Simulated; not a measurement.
# What PBE and CCSD(T) cost for AlNH3O2

AlNH3O2 has 7 atoms, and is taken here as neutral and with spin multiplicity 2. A run at the CCSD(T)/def2-SVP level (75 basis functions) needed 22 s, on 1 thread of an Arm Neoverse V1.

Neighbour distances: Al–O 1.69 to 1.75 Å, Al–N 1.77 Å, O–H 0.96 Å, N–H 1.02 Å. Single points, run with an electronic-structure code. Settings: def2-SVP (75 functions); unrestricted. Each one ran with 1 thread of an Arm Neoverse V1.

| Method | Energy (hartree) | Correlation energy (hartree) | Wall time | Notes |
| --- | --- | --- | --- | --- |
| PBE | −448.87852 | – | 7.2 s |  |
| SVWN5 | −446.65558 | – | 3.6 s |  |
| r²SCAN | −449.11764 | – | 19 s |  |
| HF | −447.69054 | – | 5.4 s |  |
| B3LYP | −449.26682 | – | 8.4 s |  |
| PBE0-D4 | −448.91046 | – | 8.4 s |  |
| ωB97M-V | −449.16548 | – | 30 s |  |
| B2PLYP | −448.94495 | – | 16 s | 8 frozen orbitals |
| MP2 | −448.24517 | −0.55462 | 6.3 s | 8 frozen orbitals |
| RPA@PBE | −448.52639 | −0.89668 | 13 s | 8 frozen orbitals |
| CCSD(T) | −448.28619 | −0.59565 | 22 s | 8 frozen orbitals |

No ratio to PBE is drawn for the higher levels, because of different settings or searches for a lower state. MP2 gives 93 % of the correlation energy of CCSD(T).

The CCSD(T) run was launched with `dft run input.yaml --threads 1 --pin off --max-ram 3480MiB --events-out events.jsonl --progress --plain --runs-dir runs`.

Times are wall-clock times, each measured once on a host shared with other jobs, which makes it rough. The times of the program are those of a development build of December 2026. Unless noted, its times include a search for a lower state from other starts. Results belong to these settings; their convergence is not shown here.
